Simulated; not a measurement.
How long does PBE0 take for C2BeS2?

C2BeS2 has 5 atoms, and is taken here as neutral and with spin multiplicity 3, which need not be its ground state. A run at the PBE0/def2-TZVPD level (188 basis functions) took 17 s, on 2 threads of an Arm Neoverse N1.

Neighbour distances: C–S 1.72 Å, Be–S 1.99 Å, C–C 1.24 Å, Be–C 1.77 Å. Single point, run with an electronic-structure code. Settings: def2-TZVPD (188 functions); unrestricted. PBE0 took 17 s on 2 threads of an Arm Neoverse N1. Result: energy −886.88560 hartree.

Another geometry was used too. Neighbour distances: C–S 1.68 Å, Be–S 2.03 Å, C–C 1.23 Å, Be–C 2.01 Å. Single point, run with an electronic-structure code. Settings: def2-SVP (73 functions); unrestricted; no search from other starts. r²SCAN-D4 took 4.8 s on 2 threads of an Arm Neoverse N1. Result: energy −886.77856 hartree.

The PBE0/def2-TZVPD run was launched with:
    dft run input.yaml --threads 2 --pin off --max-ram 4350MiB --events-out events.jsonl --progress --plain --runs-dir runs

Times are wall-clock times, each measured once on a shared host, where other jobs can slow it. The times of the program are those of a development build of December 2026. Unless noted, its times include a search for a lower state from other starts. Results belong to these settings; their convergence is not shown here.
